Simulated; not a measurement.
How long does r²SCAN take for CH3CuOSn?

CH3CuOSn has 7 atoms, and is taken here as neutral and with spin multiplicity 1. A run at the r²SCAN-D4/def2-SVP level (100 basis functions) finished in 2.1 s, on 2 threads of an Arm Neoverse V2. Every run below took under ten seconds.

Neighbour distances include: Cu–Sn 3.06 Å, Sn–O 2.02 Å, Sn–C 2.24 Å, Cu–O 1.75 Å. Single points, computed with an electronic-structure code. Hardware for each run: 2 threads of an Arm Neoverse V2.

Method     Basis                     Energy (hartree)  Wall time  Notes
r²SCAN-D4  def2-SVP (100 functions)  −1969.59123       2.1 s      no search from other starts; core potential
HF         STO-3G (58 functions)     −7696.59132       3.3 s

No cost ratio is given, since the runs differ in settings.

The r²SCAN-D4/def2-SVP run was launched with:
    dft run input.yaml --threads 2 --pin off --max-ram 4350MiB --events-out events.jsonl --progress --plain --runs-dir runs

Each time is the wall time of a single run on a host shared with other jobs, which makes it rough. The program was a development build of December 2026, and later builds may differ in speed. Unless noted, its times include a search for a lower state from other starts. The results hold for the settings shown, and need not be converged.
